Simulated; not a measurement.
# Timings for Cu15O8: PBE, HSE06 and more

The system is a supercell of composition Cu15O8 with a charge of −1 per cell. A run at the HSE06 level (23 atoms, 1×1×1 shifted k mesh) needed 35 s, on one NVIDIA H100 GPU and 2 threads of an AMD EPYC 7R13 (Zen 3), building on an earlier run.

Cell: 23 atoms, edges of 7.446 Å, angles of 109.5°, 13.82 Å³ per atom. Single points with forces, computed with an electronic-structure code. Settings: a 1×1×1 shifted k mesh; no spin polarisation. Each run used one NVIDIA H100 GPU and 2 threads of an AMD EPYC 7R13 (Zen 3).

| Method | Basis | Gap (eV) | Largest force (eV/Å) | Wall time | Notes |
| --- | --- | --- | --- | --- | --- |
| PBE | PAW (an earlier set), 550 eV | 2.10 | 0.024 | 13 s |  |
| r²SCAN | PAW (an earlier set), 500 eV | 2.34 | 0.360 | 17 s |  |
| HSE06 | PAW (an earlier set), 420 eV | 3.60 | 0.378 | 35 s | started from an earlier run; also populations and analysis of states |

No ratio to PBE is drawn for r²SCAN or HSE06, since the runs differ in settings. At one k point in this cell, the results of HSE06 may be off.

Each time is the wall time of a single run on a host shared with other jobs, which makes it rough. Other jobs may have used the GPU too. The times of the program are those of a development build of December 2026. Gaps lie between the cell's highest filled and lowest empty level on the k mesh. The 1×1×1 mesh is coarse, and a denser one would cost more. The results hold for the settings shown, and need not be converged.
